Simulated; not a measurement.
# The cost of calculations on MnAl47O72

The system is a supercell of composition MnAl47O72 with a charge of −1 per cell. A run at the HSE06 level (120 atoms, 1×1×1 shifted k mesh) needed 1.9 min, on one NVIDIA GB200 GPU and 8 threads of an Arm Neoverse V2.

Cell: 120 atoms, edges of 9.548, 9.548 and 13.014 Å, angles of 90°, 90° and 120°, 8.56 Å³ per atom. Single point with forces, populations and analysis of states, run with an electronic-structure code. Settings: plane waves to 420 eV with PAW; a 1×1×1 shifted k mesh; spin-polarised; symmetry off. HSE06 took 1.9 min on one NVIDIA GB200 GPU and 8 threads of an Arm Neoverse V2. Result: gap 4.29 eV, largest force 0.410 eV/Å, net moment 1.00 μB.

Starting cell: 120 atoms, edges of 9.548, 9.548 and 13.014 Å, angles of 90°, 90° and 120°, 8.56 Å³ per atom. Its atoms' positions may differ from those above. Relaxation of the atoms, run with an electronic-structure code. Further output: populations. Settings: plane waves to 420 eV with PAW; a 1×1×1 shifted k mesh; spin-polarised; symmetry off. PBEsol took 8.2 s on one NVIDIA GB200 GPU and 8 threads of an Arm Neoverse V2. Result: gap 0.42 eV, net moment 1.00 μB.

The HSE06 run was launched with `dft run in.yaml --threads 8 --pin off --max-ram 118750MiB --runs-dir r --events-out ev --progress --plain --backend cuda --devices 0, --max-vram 170GiB`.

Times are wall-clock times, each measured once on a shared host, where other jobs can slow it. Other jobs may have used the GPU too. The times of the program are those of a development build of December 2026. With spin, its times can include a search for a lower state. Gaps lie between the cell's highest filled and lowest empty level on the k mesh. The 1×1×1 mesh is coarse, and a denser one would cost more. The results hold for the settings shown, and need not be converged.
